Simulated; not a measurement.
# Ti2InC at 3 levels of theory: results, times and hardware

The system is a crystal of composition Ti2InC. A relaxation of cell and atoms at the r²SCAN level (8 atoms, 15×15×4 k mesh) needed 58 s, on 4 threads of an Arm Neoverse V2.

Starting cell: 8 atoms, space group P6_3/mmc, edges of 3.136, 3.136 and 14.131 Å, angles of 90°, 90° and 120°, 15.04 Å³ per atom. Relaxations of cell and atoms, computed with an electronic-structure code. Settings: no spin polarisation.
- PBE (plane waves to 420 eV with PAW; 15×15×4 mesh): 99 s on 1 thread of an Intel Xeon Platinum 8559C (Emerald Rapids); relaxed volume 15.20 Å³/atom, no gap
- PBEsol (plane waves to 420 eV with PAW; 18×18×4 mesh; also fields on a grid): 58 s on 4 threads of an Arm Neoverse V2; relaxed volume 14.67 Å³/atom, no gap
- r²SCAN (plane waves to 500 eV with PAW; 15×15×4 mesh; also fields on a grid): 58 s on 4 threads of an Arm Neoverse V2; relaxed volume 15.01 Å³/atom, no gap

No ratio to PBE is drawn for r²SCAN, since the runs differ in hardware and settings.

The r²SCAN run was launched with `dft run input.yaml --threads 4 --pin off --max-ram 10240MiB --backend cpu --events-out ev --progress --plain --runs-dir out`.

Each time is the wall time of a single run on a shared host, where other jobs can slow it. The program was a development build of December 2026, and later builds may differ in speed. The results hold for the settings shown, and need not be converged.
